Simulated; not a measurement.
# Al2H2Se at 6 levels of theory: results, times and hardware

Al2H2Se has 5 atoms, and is taken here as neutral and with spin multiplicity 1. A run at the CCSD(T)/def2-TZVPP level (160 basis functions) took 10 s, on 2 threads of an Arm Neoverse V2. Every run below took under a minute.

Neighbour distances: Al–Se 2.35 Å, Al–Al 2.40 Å, Al–H 1.58 Å. Single points, run with an electronic-structure code. Settings: def2-TZVPP (160 functions). Each run used 2 threads of an Arm Neoverse V2.
- PBE-D4: 1.8 s; energy −2887.04029 hartree
- r²SCAN-D4: 3.8 s; energy −2887.60669 hartree
- B3LYP-D4: 2.8 s; energy −2887.75623 hartree
- PBE0-D4: 2.5 s; energy −2887.16243 hartree, HOMO–LUMO gap 3.84 eV
- ωB97M-V: 9.5 s; energy −2887.49698 hartree
- CCSD(T) (19 frozen orbitals): 10 s; energy −2885.35831 hartree, correlation energy −0.45569 hartree

With matching settings and hardware, r²SCAN-D4 took about 2.1 times as long as PBE-D4, ωB97M-V about 5.4 times and CCSD(T) about 5.7 times.

The CCSD(T) run was launched with `dft run in.yaml --threads 2 --pin off --events-out ev --progress --plain --max-ram 4352MiB`.

Times are wall-clock times, each measured once on a host shared with other jobs, which makes it rough. The program was a development build of December 2026, and later builds may differ in speed. Unless noted, its times include a search for a lower state from other starts. Results belong to these settings; their convergence is not shown here.
